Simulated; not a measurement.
# How long does RPA@PBE take for Au9?

Au9 has 9 atoms, and is taken here with a charge of +1 and with spin multiplicity 1. A run at the RPA@PBE/def2-SVP level (288 basis functions) finished in 85 s, on 4 threads of an Arm Neoverse N1, building on an earlier run. Every run below took under five minutes.

Neighbour distances: Au–Au 2.65 to 2.90 Å. Single points, computed with an electronic-structure code. Settings: no search from other starts; core potential; started from an earlier run. Each one ran with 4 threads of an Arm Neoverse N1.

| Method | Basis | Energy (hartree) | Correlation energy (hartree) | HOMO–LUMO gap (eV) | Wall time | Notes |
| --- | --- | --- | --- | --- | --- | --- |
| PBE-D4 | def2-SVP (288 functions) | −1222.06978 | – | 2.33 | 21 s |  |
| r²SCAN-D4 | def2-TZVP (360 functions) | −1222.27842 | – | 2.50 | 61 s |  |
| HF | def2-TZVP (360 functions) | −1213.15215 | – | 7.40 | 62 s |  |
| HSE06-D4 | def2-TZVP (360 functions) | −1221.69673 | – | 3.06 | 64 s |  |
| PBE0-D4 | def2-SVP (288 functions) | −1221.62878 | – | 3.81 | 41 s |  |
| MP2 | def2-SVP (288 functions) | −1216.52071 | −3.43169 | – | 51 s | no frozen orbitals |
| RPA@PBE | def2-SVP (288 functions) | −1217.13091 | −4.27661 | – | 85 s | no frozen orbitals |

No ratio to PBE-D4/def2-SVP is drawn for the higher levels, because of different settings or a start from an earlier run.

The RPA@PBE/def2-SVP run was launched with `dft run in.yaml --threads 4 --pin off --events-out ev --progress --plain --max-ram 8704MiB`.

Times are wall-clock times, each measured once on a host shared with other jobs, which makes it rough. The times of the program are those of a development build of December 2026. The results hold for the settings shown, and need not be converged.
